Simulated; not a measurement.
# How long does r²SCAN take for Li2LaPb?

The system is a crystal of composition Li2LaPb. A relaxation of cell and atoms at the r²SCAN level (4 atoms, 12×12×12 k mesh) finished in 58 s, on 1 thread of an Arm Neoverse V2. Every run below took under a minute.

Starting cell: 4 atoms, space group Fm-3m, edges of 5.012 Å, angles of 60°, 22.26 Å³ per atom. Relaxations of cell and atoms, computed with an electronic-structure code. Settings: a 12×12×12 k mesh; no spin polarisation.

| Method | Basis | Relaxed volume (Å³/atom) | Gap (eV) | Wall time | Hardware |
| --- | --- | --- | --- | --- | --- |
| PBE | PAW, 420 eV | 22.68 | none | 36 s | 1 thread, Arm Neoverse V1 |
| r²SCAN | PAW, 500 eV | 22.42 | none | 58 s | 1 thread, Arm Neoverse V2 |

No cost ratio is given, since the runs differ in hardware and settings.

The r²SCAN run was launched with `dft run input.yaml --threads 1 --pin off --max-ram 2560MiB --backend cpu --events-out ev --progress --plain --runs-dir out`.

Times are wall-clock times, each measured once on a shared host, where other jobs can slow it. The program was a development build of December 2026, and later builds may differ in speed. Results belong to these settings; their convergence is not shown here.
